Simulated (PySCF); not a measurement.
# Timings for C13H24O2: OLYP and PBE0

C13H24O2 (SMILES CCC(CC(C)C(C)=O)CC(C)C(C)=O) has 39 atoms, and is taken here as neutral and with spin multiplicity 1. An NMR calculation at the PBE0/6-31G* level (258 basis functions) took 1.9 min in PySCF, on 1 thread of an Arm Neoverse V2.

Neighbour distances: C–O 1.21 Å, C–C 1.50 to 1.54 Å, C–H 1.09 to 1.10 Å. NMR calculations, run with PySCF 2.14.0 (with in-house routines). Settings: 6-31G* (258 functions); density fitting. Each one ran with 1 thread of an Arm Neoverse V2.
- OLYP: 2.4 min; mean C shielding 133.8 ppm, mean H shielding 30.87 ppm, HOMO–LUMO gap 3.87 eV
- PBE0: 1.9 min; mean C shielding 137.0 ppm, mean H shielding 30.82 ppm, HOMO–LUMO gap 6.51 eV

At the same numerical settings on the same kind of machine, PBE0 took about 0.78 times as long as OLYP. A ratio under one can come from fewer iterations or a quieter host.

Each time is the wall time of a single run on a host shared with other jobs, which makes it rough. The results hold for the settings shown, and need not be converged.
